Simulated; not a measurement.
# What PBE and r²SCAN cost for BaB2Si2O8

The system is a periodic cell of composition BaB2Si2O8. A run at the r²SCAN level (52 atoms, 3×3×3 k mesh) took 4.4 min, on 1 thread of an Arm Neoverse V1. Every run below took under ten minutes.

Starting cell: 52 atoms, space group Pnma, edges of 8.141, 8.176 and 9.038 Å, angles of 90°, 11.57 Å³ per atom. Relaxation of the atoms, run with an electronic-structure code. Further output: populations, fields on a grid and field gradients. Settings: plane waves to 420 eV with PAW; a 3×3×3 k mesh; no spin polarisation. PBE took 9.2 min on 1 thread of an Arm Neoverse V1. Result: gap 5.83 eV.

Cell: 52 atoms, space group Pnma, edges of 8.141, 8.176 and 9.038 Å, angles of 90°, 11.57 Å³ per atom. Single point with forces, stress, populations, fields on a grid and field gradients, computed with an electronic-structure code. Settings: plane waves to 500 eV with PAW; a 3×3×3 k mesh; no spin polarisation. r²SCAN took 4.4 min on 1 thread of an Arm Neoverse V1. Result: gap 6.44 eV, pressure −1.3 GPa, largest force 0.372 eV/Å.

The r²SCAN run was launched with `dft run input.yaml --threads 1 --pin off --max-ram 3072MiB --backend cpu --events-out ev --progress --plain --runs-dir out`.

Times are wall-clock times, each measured once on a shared host, where other jobs can slow it. The times of the program are those of a development build of December 2026. Gaps are read on the k mesh, which can miss the band edges. The results hold for the settings shown, and need not be converged.
